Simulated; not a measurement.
# What PBE and LC-ωPBE cost for CH3NO2

CH3NO2 (SMILES NC(=O)O) has 7 atoms, and is taken here as neutral and with spin multiplicity 3, which need not be its ground state. A run at the LC-ωPBE/def2-TZVPP level (166 basis functions) needed 4.7 s, on 2 threads of an Arm Neoverse V1.

Neighbour distances: C–O 1.21 to 1.35 Å, C–N 1.35 Å, O–H 0.96 Å, N–H 1.00 Å. Single point with forces, computed with an electronic-structure code. Settings: def2-SVP (71 functions); unrestricted. PBE took 6.0 s on 2 threads of an Arm Neoverse V1. Result: energy −244.44929 hartree, dipole 2.10 D.

Another geometry was used too. Neighbour distances: C–O 1.51 to 1.69 Å, C–N 1.69 Å, O–H 1.21 Å, N–H 1.25 Å. The geometry need not be a minimum. Single point with forces, computed with an electronic-structure code. Settings: def2-TZVPP (166 functions); unrestricted; no search from other starts. LC-ωPBE took 4.7 s on 2 threads of an Arm Neoverse V1. Result: energy −244.64987 hartree, dipole 2.99 D.

The LC-ωPBE/def2-TZVPP run was launched with `dft run in.yaml --threads 2 --pin off --events-out ev --progress --plain --max-ram 4352MiB`.

Each time is the wall time of a single run on a host shared with other jobs, which makes it rough. The times of the program are those of a development build of December 2026. Unless noted, its times include a search for a lower state from other starts. Results belong to these settings; their convergence is not shown here.
